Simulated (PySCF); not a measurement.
# What PBE and CCSD(T) cost for InHCl3F

InHCl3F has 6 atoms, and is taken here as neutral and with spin multiplicity 1. A run at the CCSD(T)/def2-TZVPP level (221 basis functions) needed 15 min in PySCF, on 2 threads of an Intel Xeon 6975P-C (Granite Rapids).

Neighbour distances: In–Cl 2.29 to 2.34 Å, In–F 2.40 Å, F–H 0.94 Å. Single points, run with PySCF 2.14.0. Settings: def2-TZVPP (221 functions); density fitting; core potential. Each one ran with 2 threads of an Intel Xeon 6975P-C (Granite Rapids).

| Method | Energy (hartree) | Correlation energy (hartree) | HOMO–LUMO gap (eV) | Dipole (D) | Wall time | Notes |
| --- | --- | --- | --- | --- | --- | --- |
| PBE-D4 | −1670.78594 | – | 4.44 | 1.50 | 12 s |  |
| SVWN5 | −1666.05099 | – | 4.25 | 1.49 | 8.4 s |  |
| r²SCAN-D4 | −1671.38343 | – | 5.02 | 1.55 | 23 s |  |
| B3LYP-D4 | −1671.55730 | – | 6.16 | 1.52 | 9.0 s |  |
| PBE0-D4 | −1670.89614 | – | 6.77 | 1.54 | 8.7 s |  |
| ωB97M-V | −1671.29851 | – | 11.06 | 1.56 | 44 s |  |
| B2PLYP | −1670.78448 | – | – | – | 9.3 s | 20 frozen orbitals |
| MP2 | −1669.10049 | −1.10539 | – | – | 3.3 s | 20 frozen orbitals |
| CCSD(T) | −1669.18258 | −1.18748 | – | – | 15 min | 20 frozen orbitals |

At the same numerical settings on the same kind of machine, B2PLYP took about 0.77 times as long as PBE-D4, MP2 about 0.28 times and CCSD(T) about 76 times. A ratio under one can come from fewer iterations or a quieter host. MP2 gives 93 % of the correlation energy of CCSD(T).

The CCSD(T) run was launched with `python input.py`.

Each time is the wall time of a single run on a shared host, where other jobs can slow it. Results belong to these settings; their convergence is not shown here.
